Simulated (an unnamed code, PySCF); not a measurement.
# CH9NSSi2 at 3 levels of theory: results, times and hardware

CH9NSSi2 (SMILES CN[SiH2]S[SiH3]) has 14 atoms, and is taken here as neutral and with spin multiplicity 1. A TDDFT calculation at the PBE0/def2-SVPD level (187 basis functions) finished in PySCF, on 1 thread of an Arm Neoverse V1.

Neighbour distances include: Si–S 2.13 to 2.15 Å, Si–N 1.70 Å, C–N 1.44 Å, Si–H 1.45 to 1.47 Å. Single points, computed with the unnamed code. Each run used 2 threads of an AMD EPYC 7R43 (Zen 3).

| Method | Basis | Energy (hartree) | Wall time | Notes |
| --- | --- | --- | --- | --- |
| r²SCAN-D4 | def2-SVP (127 functions) | −1074.98635 | 2.4 s | no search from other starts |
| HF | STO-3G (46 functions) | −1060.82465 | 0.28 s |  |

No cost ratio is given, since the runs differ in settings.

Another geometry was used too. Neighbour distances include: Si–S 2.14 to 2.15 Å, Si–N 1.71 Å, C–N 1.44 Å, Si–H 1.45 to 1.46 Å. TDDFT calculation with polarisability and fields on a grid, computed with PySCF 2.14.0 (with in-house routines). Settings: def2-SVPD (187 functions); density fitting; PBE0 (6 singlets and 2 triplets) on 1 thread of an Arm Neoverse V1. Result: lowest singlet excitation 5.76 eV, HOMO–LUMO gap 6.99 eV.

The r²SCAN-D4/def2-SVP run was launched with `dft run input.yaml --threads 2 --pin off --max-ram 4350MiB --events-out events.jsonl --progress --plain --runs-dir runs`.

Times are wall-clock times, each measured once on a host shared with other jobs, which makes it rough. The times of the unnamed code are those of a development build of December 2026. Unless noted, its times include a search for a lower state from other starts. The results hold for the settings shown, and need not be converged.
